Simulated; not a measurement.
# C2H7CuOS at 2 levels of theory: results, times and hardware

C2H7CuOS has 12 atoms, and is taken here as neutral and with spin multiplicity 1. A run at the r²SCAN-D4/def2-SVP level (126 basis functions) finished in 2.8 s, on 2 threads of an Arm Neoverse V2. Every run below took under ten seconds.

Neighbour distances include: Cu–O 1.68 Å, Cu–C 1.79 Å, C–S 1.96 Å, C–C 1.47 Å. Single points, computed with an electronic-structure code. Hardware for each run: 2 threads of an Arm Neoverse V2.

| Method | Basis | Energy (hartree) | HOMO–LUMO gap (eV) | Wall time | Notes |
| --- | --- | --- | --- | --- | --- |
| r²SCAN-D4 | def2-SVP (126 functions) | −2193.57061 | 1.25 | 2.8 s | no search from other starts |
| HF | STO-3G (49 functions) | −2165.87617 | – | 2.4 s |  |

No ratio is drawn from the two times, since the runs differ in settings.

The r²SCAN-D4/def2-SVP run was launched with `dft run input.yaml --threads 2 --pin off --max-ram 6090MiB --events-out events.jsonl --progress --plain --runs-dir runs`.

Each time is the wall time of a single run on a host shared with other jobs, which makes it rough. The times of the program are those of a development build of December 2026. Unless noted, its times include a search for a lower state from other starts. The results hold for the settings shown, and need not be converged.
